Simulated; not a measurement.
# What PBE and HSE06 cost for YGa62O96

The system is a supercell of composition YGa62O96 with a charge of −3 per cell. A run at the HSE06 level (159 atoms, 1×1×1 k mesh) needed 38 s, on one NVIDIA H100 GPU and 4 threads of an AMD EPYC 7R13 (Zen 3).

Cell: 159 atoms, edges of 12.456, 12.333 and 11.754 Å, angles of 90°, 103.7° and 90°, 11.03 Å³ per atom. Single points with forces, run with an electronic-structure code. Settings: no spin polarisation. Each one ran with one NVIDIA H100 GPU and 4 threads of an AMD EPYC 7R13 (Zen 3).
- PBE (plane waves to 420 eV with PAW (an earlier set); 1×1×1 shifted mesh): 6.5 s; gap 2.22 eV, largest force 0.031 eV/Å
- r²SCAN (plane waves to 500 eV with PAW (an earlier set); 1×1×1 mesh): 5.9 s; gap 2.01 eV, largest force 0.491 eV/Å
- HSE06 (plane waves to 420 eV with PAW (an earlier set); 1×1×1 mesh): 38 s; gap 3.11 eV, largest force 0.650 eV/Å

No ratio to PBE is drawn for r²SCAN or HSE06, since the runs differ in settings.

Each time is the wall time of a single run on a host shared with other jobs, which makes it rough. Other jobs may have used the GPU too. The times of the program are those of a development build of December 2026. Gaps lie between the cell's highest filled and lowest empty level on the k mesh. The results hold for the settings shown, and need not be converged.
